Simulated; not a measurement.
What PBE and r²SCAN cost for In4Se6

In4Se6 has 10 atoms, and is taken here as neutral and with spin multiplicity 3, which need not be its ground state. A run at the r²SCAN-D4/def2-SVP level (296 basis functions) finished in 89 s, on 4 threads of an Arm Neoverse V2, building on an earlier run. Every run below took under five minutes.

Neighbour distances: In–In 3.37 to 3.46 Å, In–Se 2.55 to 3.26 Å, Se–Se 2.37 to 2.38 Å. Single points, run with an electronic-structure code. Settings: def2-SVP (296 functions); unrestricted; no search from other starts; core potential. Each one ran with 4 threads of an Arm Neoverse V2.

Method     Energy (hartree)  Wall time  Notes
PBE-D4     −15166.36240      52 s
r²SCAN-D4  −15168.71389      89 s       started from an earlier run

No ratio is drawn from the two times, since the runs differ in settings.

The r²SCAN-D4 run was launched with:
    dft run in.yaml --threads 4 --pin off --events-out ev --progress --plain --max-ram 6963MiB

Times are wall-clock times, each measured once on a host shared with other jobs, which makes it rough. The program was a development build of December 2026, and later builds may differ in speed. Results belong to these settings; their convergence is not shown here.
